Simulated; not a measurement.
# Zn9H24O9: results and run times by method

Zn9H24O9 has 42 atoms, and is taken here with a charge of +1 and with spin multiplicity 2. A run at the PBE0-D4/def2-SVP level (525 basis functions) took 15 s, on one NVIDIA H100 GPU and 2 threads of an AMD EPYC 7R13 (Zen 3). Every run below took under a minute.

Neighbour distances: Zn–Zn 2.68 Å, Zn–O 1.96 to 2.25 Å, Zn–H 1.54 to 1.87 Å, O–H 0.97 to 1.11 Å. Single points, run with an electronic-structure code. Settings: def2-SVP (525 functions); unrestricted; no search from other starts; density fitting. Each one ran with one NVIDIA H100 GPU and 2 threads of an AMD EPYC 7R13 (Zen 3).

| Method | Energy (hartree) | Wall time | Notes |
| --- | --- | --- | --- |
| PBE-D4 | −16700.02173 | 8.5 s | started from an earlier run |
| PBE0-D4 | −16700.26742 | 15 s |  |

No ratio is drawn from the two times, since the runs differ in settings.

The PBE0-D4 run was launched with `dft run in.yaml --threads 2 --pin off --events-out ev --progress --plain --max-ram 32768MiB --backend cuda --devices 0, --max-vram 18GiB`.

Each time is the wall time of a single run on a shared host, where other jobs can slow it. Other jobs may have used the GPU too. The program was a development build of December 2026, and later builds may differ in speed. The results hold for the settings shown, and need not be converged.
